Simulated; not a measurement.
# What PBE and CCSD(T) cost for Ti2O3

Ti2O3 has 5 atoms, and is taken here with a charge of +1 and with spin multiplicity 2. A run at the CCSD(T)/def2-SVP level (104 basis functions) finished in 66 s, on 4 threads of an Intel Xeon at 2.5 GHz, building on an earlier run.

Neighbour distances: Ti–Ti 2.66 Å, Ti–O 1.71 to 2.06 Å, O–O 1.47 Å. Single points, run with an electronic-structure code. Settings: unrestricted; no search from other starts; started from an earlier run. Hardware for each run: 4 threads of an Intel Xeon at 2.5 GHz.

| Method | Basis | Energy (hartree) | Correlation energy (hartree) | Wall time | Notes |
| --- | --- | --- | --- | --- | --- |
| PBE-D4 | def2-TZVP (183 functions) | −1923.85475 | – | 11 s | also forces |
| r²SCAN-D4 | def2-TZVP (183 functions) | −1924.35109 | – | 20 s |  |
| B3LYP-D4 | def2-TZVP (183 functions) | −1924.53348 | – | 31 s |  |
| CAM-B3LYP-D4 | def2-TZVP (183 functions) | −1924.49298 | – | 40 s |  |
| PBE0-D4 | def2-TZVP (183 functions) | −1923.86402 | – | 36 s |  |
| MP2 | def2-TZVP (183 functions) | −1922.67576 | −1.29668 | 22 s | 13 frozen orbitals |
| CCSD(T) | def2-SVP (104 functions) | −1921.93691 | −1.05800 | 66 s | 13 frozen orbitals |

No ratio to PBE-D4/def2-TZVP is drawn for the higher levels, since the runs differ in settings. ⟨S²⟩ of the unrestricted determinant reaches 1.76, against 0.75 for a pure spin state.

The CCSD(T)/def2-SVP run was launched with `dft run in.yaml --threads 4 --pin off --events-out ev --progress --plain --max-ram 4787MiB`.

Times are wall-clock times, each measured once on a shared host, where other jobs can slow it. The program was a development build of December 2026, and later builds may differ in speed. Results belong to these settings; their convergence is not shown here.
